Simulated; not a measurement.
# How long does CCSD(T) take for C2H4BBrO?

C2H4BBrO (SMILES OB1CC1Br) has 9 atoms, and is taken here as neutral and with spin multiplicity 1. A run at the CCSD(T)/def2-TZVPP level (228 basis functions) needed 2.6 min, on 4 threads of an Arm Neoverse V2. Every run below took under five minutes.

Neighbour distances include: C–Br 1.92 Å, B–O 1.33 Å, C–C 1.56 Å, B–C 1.52 Å. Single points, run with an electronic-structure code. Each one ran with 4 threads of an Arm Neoverse V2.

| Method | Basis | Energy (hartree) | Correlation energy (hartree) | HOMO–LUMO gap (eV) | Dipole (D) | Wall time | Notes |
| --- | --- | --- | --- | --- | --- | --- | --- |
| PBE-D4 | def2-TZVPP (228 functions) | −2752.32056 | – | 3.81 | 1.74 | 2.2 s | also forces |
| r²SCAN-D4 | def2-TZVPP (228 functions) | −2752.80997 | – | 4.32 | 1.83 | 4.8 s | also forces |
| PBE0-D4 | def2-TZVPP (228 functions) | −2752.42339 | – | 6.07 | – | 2.8 s |  |
| ωB97M-V | def2-TZVPP (228 functions) | −2752.71231 | – | 10.37 | 1.80 | 11 s | also forces |
| ωB97X-V | def2-TZVPP (228 functions) | −2752.63557 | – | 10.67 | – | 7.0 s |  |
| B2PLYP | def2-TZVPP (228 functions) | −2752.39452 | – | – | – | 5.5 s | 13 frozen orbitals |
| MP2 | def2-QZVPP (437 functions) | −2751.45979 | −1.30244 | – | – | 20 s | 13 frozen orbitals |
| CCSD(T) | def2-TZVPP (228 functions) | −2751.10215 | −1.00222 | – | – | 2.6 min | 13 frozen orbitals |

With matching settings and hardware, r²SCAN-D4/def2-TZVPP took about 2.2 times as long as PBE-D4/def2-TZVPP, and ωB97M-V/def2-TZVPP about 4.9 times. No ratio to PBE-D4/def2-TZVPP is drawn for the other higher levels, since the runs differ in settings.

The CCSD(T)/def2-TZVPP run was launched with `dft run in.yaml --threads 4 --pin off --events-out ev --progress --plain --max-ram 10444MiB`.

Each time is the wall time of a single run on a host shared with other jobs, which makes it rough. The program was a development build of December 2026, and later builds may differ in speed. Unless noted, its times include a search for a lower state from other starts. The results hold for the settings shown, and need not be converged.
